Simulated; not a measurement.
# The cost of calculations on MgB63N64

The system is a supercell of composition MgB63N64 with a charge of −1 per cell. A run at the HSE06 level (128 atoms, 1×1×1 shifted k mesh) needed 17 s, on one NVIDIA GB200 GPU and 8 threads of an Arm Neoverse V2.

Cell: 128 atoms, edges of 10.199 Å, angles of 60°, 5.86 Å³ per atom. Single point with forces, populations and analysis of states, run with an electronic-structure code. Settings: plane waves to 420 eV with PAW; a 1×1×1 shifted k mesh; no spin polarisation; symmetry off. HSE06 took 17 s on one NVIDIA GB200 GPU and 8 threads of an Arm Neoverse V2. Result: gap 5.90 eV, largest force 0.110 eV/Å.

Starting cell: 128 atoms, edges of 10.199 Å, angles of 60°, 5.86 Å³ per atom. Its atoms' positions may differ from those above. Relaxation of the atoms, run with an electronic-structure code. Further output: populations. Settings: plane waves to 420 eV with PAW; a 1×1×1 shifted k mesh; no spin polarisation; symmetry off. PBEsol took 6.0 s on one NVIDIA GB200 GPU and 8 threads of an Arm Neoverse V2. Result: gap 4.28 eV.

The HSE06 run was launched with `dft run in.yaml --threads 8 --pin off --max-ram 118750MiB --runs-dir r --events-out ev --progress --plain --backend cuda --devices 0, --max-vram 170GiB`.

Times are wall-clock times, each measured once on a shared host, where other jobs can slow it. Other jobs may have used the GPU too. The times of the program are those of a development build of December 2026. Gaps lie between the cell's highest filled and lowest empty level on the k mesh. The 1×1×1 mesh is coarse, and a denser one would cost more. Results belong to these settings; their convergence is not shown here.
